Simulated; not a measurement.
# Sn2Cl4: results and run times by method

Sn2Cl4 has 6 atoms, and is taken here with a charge of +1 and with spin multiplicity 2. A run at the CCSD(T)/def2-SVP level (124 basis functions) finished in 65 s, on 4 threads of an Arm Neoverse V2, building on an earlier run.

Neighbour distances: Sn–Cl 2.42 to 2.71 Å. Single points, computed with an electronic-structure code. Settings: unrestricted; no search from other starts; core potential. Each run used 4 threads of an Arm Neoverse V2.
- PBE-D4 (def2-TZVP, 248 functions; started from an earlier run): 6.0 s; energy −2268.66252 hartree
- PBE0-D4 (def2-TZVP, 248 functions): 21 s; energy −2268.79740 hartree
- ωB97M-V (def2-TZVP, 248 functions; started from an earlier run): 46 s; energy −2269.19089 hartree
- CCSD(T) (def2-SVP, 124 functions; 28 frozen orbitals; started from an earlier run): 65 s; energy −2264.81810 hartree, correlation energy −0.78232 hartree

No ratio to PBE-D4/def2-TZVP is drawn for PBE0-D4/def2-TZVP, ωB97M-V/def2-TZVP or CCSD(T)/def2-SVP, because of different settings or a start from an earlier run.

The CCSD(T)/def2-SVP run was launched with `dft run in.yaml --threads 4 --pin off --events-out ev --progress --plain --max-ram 4787MiB`.

Each time is the wall time of a single run on a shared host, where other jobs can slow it. The times of the program are those of a development build of December 2026. Results belong to these settings; their convergence is not shown here.
